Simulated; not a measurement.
How long does CCSD(T) take for AlSiNH?

AlSiNH has 4 atoms, and is taken here as neutral and with spin multiplicity 4, which need not be its ground state. A run at the CCSD(T)/cc-pVDZ level (55 basis functions) finished in 10 s, on 1 thread of an AMD EPYC 7B13 (Zen 3). Every run below took under a minute.

Neighbour distances: Al–Si 2.36 Å, Al–N 1.73 Å, N–H 1.01 Å. Single points, run with an electronic-structure code. Settings: cc-pVDZ (55 functions); unrestricted. Each one ran with 1 thread of an AMD EPYC 7B13 (Zen 3).

Method   Energy (hartree)  Correlation energy (hartree)  Dipole (D)  Wall time  Notes
LDA      −584.47065        –                             –           2.1 s
PBE      −586.79303        –                             –           3.8 s
r²SCAN   −587.05596        –                             0.96        17 s       also forces
HF       −585.78723        –                             –           3.5 s
B3LYP    −587.17006        –                             –           7.0 s
PBE0     −586.83578        –                             1.42        13 s       also forces
r²SCAN0  −587.03666        –                             –           11 s
B2PLYP   −586.83138        –                             –           7.0 s      11 frozen orbitals
RPA@PBE  −586.21843        −0.49335                      –           6.0 s      11 frozen orbitals
CCSD(T)  −586.07378        −0.28655                      –           10 s       11 frozen orbitals; also forces

No ratio to PBE is drawn for the higher levels, because of different settings or searches for a lower state.

Another geometry was used too. Neighbour distances: Al–Si 2.40 Å, Al–N 1.74 Å, N–H 0.98 Å. The geometry need not be a minimum. Single points, run with an electronic-structure code. Settings: cc-pVDZ (55 functions); unrestricted. Each run used 1 thread of an AMD EPYC 7B13 (Zen 3).

Method  Energy (hartree)  Correlation energy (hartree)  Wall time  Notes
PBE     −586.79140        –                             3.5 s
MP2     −586.02495        −0.23744                      6.5 s      11 frozen orbitals; also forces

No ratio is drawn from the two times, since the runs differ in settings.

The CCSD(T) run was launched with:
    dft run in.yaml --threads 1 --pin off --events-out ev --progress --plain --max-ram 2393MiB

Times are wall-clock times, each measured once on a shared host, where other jobs can slow it. The times of the program are those of a development build of December 2026. Unless noted, its times include a search for a lower state from other starts. Results belong to these settings; their convergence is not shown here.
